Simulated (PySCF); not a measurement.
# What CAM-B3LYP and PBE0 cost for C6H6N2Si

C6H6N2Si (SMILES C=CC(C#N)=C[SiH2]C#N) has 15 atoms, and is taken here as neutral and with spin multiplicity 1. An NMR calculation at the PBE0/pcSseg-1 level (190 basis functions) needed 42 s in PySCF, on 1 thread of an Arm Neoverse V1. Every run below took under a minute.

Neighbour distances include: Si–C 1.87 to 1.88 Å, C–N 1.15 Å, C–C 1.33 to 1.45 Å, Si–H 1.46 to 1.47 Å. NMR calculation with field gradients and fields on a grid, run with PySCF 2.14.0 (with in-house routines). Settings: pcSseg-1 (190 functions); density fitting. PBE0 took 42 s on 1 thread of an Arm Neoverse V1. Result: mean C shielding 53.6 ppm, mean H shielding 25.71 ppm, HOMO–LUMO gap 5.23 eV.

Another geometry was used too. Neighbour distances include: Si–C 1.86 to 1.87 Å, C–N 1.15 to 1.16 Å, C–C 1.33 to 1.46 Å, Si–H 1.45 Å. NMR calculation, computed with PySCF 2.14.0 (with in-house routines). Settings: pcSseg-1 (190 functions); density fitting; continuum solvent, methanol. CAM-B3LYP took 28 s on 1 thread of an Arm Neoverse V2. Result: mean C shielding 45.3 ppm, mean H shielding 25.73 ppm, HOMO–LUMO gap 7.44 eV.

Times are wall-clock times, each measured once on a host shared with other jobs, which makes it rough. The results hold for the settings shown, and need not be converged.
